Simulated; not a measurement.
# CH4SSi at 11 levels of theory: results, times and hardware

CH4SSi (SMILES C1[SiH2]S1) has 7 atoms, and is taken here as neutral and with spin multiplicity 1. A run at the CCSD(T)/def2-TZVPP level (171 basis functions) needed 29 s, on 2 threads of an AMD EPYC 7R43 (Zen 3). Every run below took under a minute.

Neighbour distances include: Si–S 2.09 Å, C–S 1.86 Å, Si–C 1.84 Å, Si–H 1.48 Å. Single points, computed with an electronic-structure code.

| Method | Basis | Energy (hartree) | Correlation energy (hartree) | HOMO–LUMO gap (eV) | Wall time | Hardware | Notes |
| --- | --- | --- | --- | --- | --- | --- | --- |
| BLYP-D4 | def2-TZVPP (171 functions) | −728.20850 | – | 4.51 | 2.0 s | 2 threads, AMD EPYC 7R43 (Zen 3) |  |
| revPBE-D4 | def2-TZVPP (171 functions) | −728.10136 | – | 4.61 | 2.4 s | 2 threads, AMD EPYC 7R43 (Zen 3) |  |
| B97M-V | def2-TZVPP (171 functions) | −728.05584 | – | 5.12 | 7.5 s | 2 threads, AMD EPYC 7R43 (Zen 3) |  |
| r²SCAN-D4 | def2-TZVPP (171 functions) | −728.15079 | – | – | 3.7 s | 2 threads, Arm Neoverse V2 |  |
| HSE06-D4 | def2-TZVPP (171 functions) | −727.90550 | – | 5.82 | 4.8 s | 2 threads, AMD EPYC 7R43 (Zen 3) |  |
| PBE0-D4 | def2-TZVPP (171 functions) | −727.92233 | – | 6.60 | 2.8 s | 2 threads, AMD EPYC 7R43 (Zen 3) |  |
| r²SCAN0-D4 | def2-TZVPP (171 functions) | −728.13913 | – | 6.93 | 5.0 s | 2 threads, AMD EPYC 7R43 (Zen 3) |  |
| PBE-QIDH | def2-TZVPP (171 functions) | −727.74023 | – | – | 7.0 s | 2 threads, AMD EPYC 7R43 (Zen 3) | 11 frozen orbitals |
| MP2 | def2-QZVPP (317 functions) | −727.21287 | −0.50173 | – | 20 s | 2 threads, AMD EPYC 7R43 (Zen 3) | 11 frozen orbitals |
| RPA@PBE | def2-TZVPP (171 functions) | −727.46227 | −0.81170 | – | 4.6 s | 2 threads, AMD EPYC 7R43 (Zen 3) | 11 frozen orbitals |
| CCSD(T) | def2-TZVPP (171 functions) | −727.21683 | −0.52771 | – | 29 s | 2 threads, AMD EPYC 7R43 (Zen 3) | 11 frozen orbitals |

On like hardware and at like settings, PBE-QIDH/def2-TZVPP took about 3.5 times as long as BLYP-D4/def2-TZVPP, RPA@PBE/def2-TZVPP about 2.3 times and CCSD(T)/def2-TZVPP about 14 times. No ratio to BLYP-D4/def2-TZVPP is drawn for r²SCAN-D4/def2-TZVPP or MP2/def2-QZVPP, since the runs differ in hardware or settings.

The CCSD(T)/def2-TZVPP run was launched with `dft run in.yaml --threads 2 --pin off --events-out ev --progress --plain --max-ram 4352MiB`.

Each time is the wall time of a single run on a shared host, where other jobs can slow it. The times of the program are those of a development build of December 2026. Unless noted, its times include a search for a lower state from other starts. Results belong to these settings; their convergence is not shown here.
